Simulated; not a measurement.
# How long does r²SCAN take for CHCaFS?

CHCaFS has 5 atoms, and is taken here as neutral and with spin multiplicity 1. A run at the r²SCAN-D4/def2-SVP level (75 basis functions) took 3.9 s, on 1 thread of an Arm Neoverse V1. Every run below took under ten seconds.

Neighbour distances include: Ca–S 2.55 Å, Ca–F 2.65 Å, Ca–C 2.99 Å, C–S 1.67 Å. Single points, computed with an electronic-structure code. Each one ran with 1 thread of an Arm Neoverse V1.
- r²SCAN-D4 (def2-SVP, 75 functions; no search from other starts): 3.9 s; energy −1213.83485 hartree
- HF (STO-3G, 33 functions): 0.22 s; energy −1199.07843 hartree

No ratio is drawn from the two times, since the runs differ in settings.

The r²SCAN-D4/def2-SVP run was launched with `dft run input.yaml --threads 1 --pin off --max-ram 2610MiB --events-out events.jsonl --progress --plain --runs-dir runs`.

Times are wall-clock times, each measured once on a host shared with other jobs, which makes it rough. The times of the program are those of a development build of December 2026. Unless noted, its times include a search for a lower state from other starts. Results belong to these settings; their convergence is not shown here.
